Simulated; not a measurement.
# SnH2Cl4: results and run times by method

SnH2Cl4 has 7 atoms, and is taken here as neutral and with spin multiplicity 1. A geometry optimisation at the BHLYP/def2-SVP level (108 basis functions) needed 34 s, on 4 threads of an Arm Neoverse V1. Every run below took under five minutes.

Neighbour distances at the start: Sn–Cl 2.32 to 2.33 Å, Sn–H 1.72 Å, Cl–H 1.32 Å. No bond of normal length joins SnHCl3 and HCl, which come within 1.87 Å. Geometry optimisation, run with an electronic-structure code. Settings: def2-SVP (108 functions); core potential. BHLYP took 34 s on 4 threads of an Arm Neoverse V1. Result: energy −2055.77117 hartree, dipole 3.83 D.

Neighbour distances at the start: Sn–Cl 2.32 to 2.33 Å, Sn–H 1.72 Å, Cl–H 1.32 Å. No bond of normal length joins SnHCl3 and HCl, which come within 1.87 Å. Geometry optimisation, run with an electronic-structure code. Settings: def2-SVP (108 functions); core potential. HF took 73 s on 2 threads of an Arm Neoverse N1. Result: energy −2052.06524 hartree, dipole 4.02 D.

The BHLYP run was launched with `dft run input.yaml --threads 4 --pin off --max-ram 5120MiB --backend cpu --events-out ev --progress --plain --runs-dir out`.

Each time is the wall time of a single run on a host shared with other jobs, which makes it rough. The program was a development build of December 2026, and later builds may differ in speed. Unless noted, its times include a search for a lower state from other starts. The results hold for the settings shown, and need not be converged.
